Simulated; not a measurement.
# The cost of calculations on AlSi17N23

The system is a supercell of composition AlSi17N23 with a charge of −1 per cell. A run at the HSE06 level (41 atoms, 1×1×1 shifted k mesh) needed 78 s, on 8 threads of an Arm Neoverse V1, building on an earlier run. Every run below took under five minutes.

Cell: 41 atoms, edges of 7.663, 7.663 and 8.778 Å, angles of 90°, 90° and 120°, 10.89 Å³ per atom. Single points with forces, run with an electronic-structure code. Settings: a 1×1×1 shifted k mesh; spin-polarised; total moment held. Hardware for each run: 8 threads of an Arm Neoverse V1.

| Method | Basis | Gap (eV) | Largest force (eV/Å) | Net moment (μB) | Wall time | Notes |
| --- | --- | --- | --- | --- | --- | --- |
| PBE | PAW (an earlier set), 420 eV | 0.78 | 0.020 | 1.00 | 3.5 s | started from an earlier run |
| r²SCAN | PAW (an earlier set), 500 eV | 1.35 | 0.327 | 1.00 | 16 s |  |
| HSE06 | PAW (an earlier set), 420 eV | 1.85 | 0.381 | 1.00 | 78 s | started from an earlier run; also populations, field gradients and analysis of states |

No ratio to PBE is drawn for r²SCAN or HSE06, since the runs differ in settings. The gap is 1.07 eV wider with HSE06 than with PBE.

The HSE06 run was launched with `dft run input.yaml --threads 8 --pin off --max-ram 18841MiB --backend cpu --events-out ev --progress --plain --runs-dir out`.

Each time is the wall time of a single run on a shared host, where other jobs can slow it. The times of the program are those of a development build of December 2026. With spin, its times can include a search for a lower state. Gaps lie between the cell's highest filled and lowest empty level on the k mesh. The 1×1×1 mesh is coarse, and a denser one would cost more. Results belong to these settings; their convergence is not shown here.
